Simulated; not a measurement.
# C5H6OS: results and run times by method

C5H6OS (SMILES CC#CC(=S)CO) has 13 atoms, and is taken here as neutral and with spin multiplicity 1. A run at the CCSD(T)/def2-SVP level (132 basis functions) took 47 s, on 2 threads of an Arm Neoverse V1. Every run below took under a minute.

Neighbour distances include: C–S 1.65 Å, C–O 1.38 Å, C–C 1.22 to 1.52 Å, O–H 0.98 Å. Single points, run with an electronic-structure code. Each one ran with 2 threads of an Arm Neoverse V1.

| Method | Basis | Energy (hartree) | Correlation energy (hartree) | Wall time | Notes |
| --- | --- | --- | --- | --- | --- |
| MP2 | def2-TZVPP (312 functions) | −666.46497 | −1.21032 | 17 s | 11 frozen orbitals |
| CCSD(T) | def2-SVP (132 functions) | −665.87589 | −1.06572 | 47 s | 11 frozen orbitals |

No ratio is drawn from the two times, since the runs differ in settings.

Another geometry was used too. Neighbour distances include: C–S 1.64 Å, C–O 1.39 Å, C–C 1.21 to 1.50 Å, O–H 0.98 Å. Single point, run with an electronic-structure code. Settings: def2-SVP (132 functions); no search from other starts. r²SCAN-D4 took 3.3 s on 2 threads of an Arm Neoverse V1. Result: energy −666.97040 hartree, HOMO–LUMO gap 2.45 eV.

The CCSD(T)/def2-SVP run was launched with `dft run input.yaml --threads 2 --pin off --max-ram 5220MiB --events-out events.jsonl --progress --plain --runs-dir runs`.

Each time is the wall time of a single run on a host shared with other jobs, which makes it rough. The times of the program are those of a development build of December 2026. Unless noted, its times include a search for a lower state from other starts. Results belong to these settings; their convergence is not shown here.
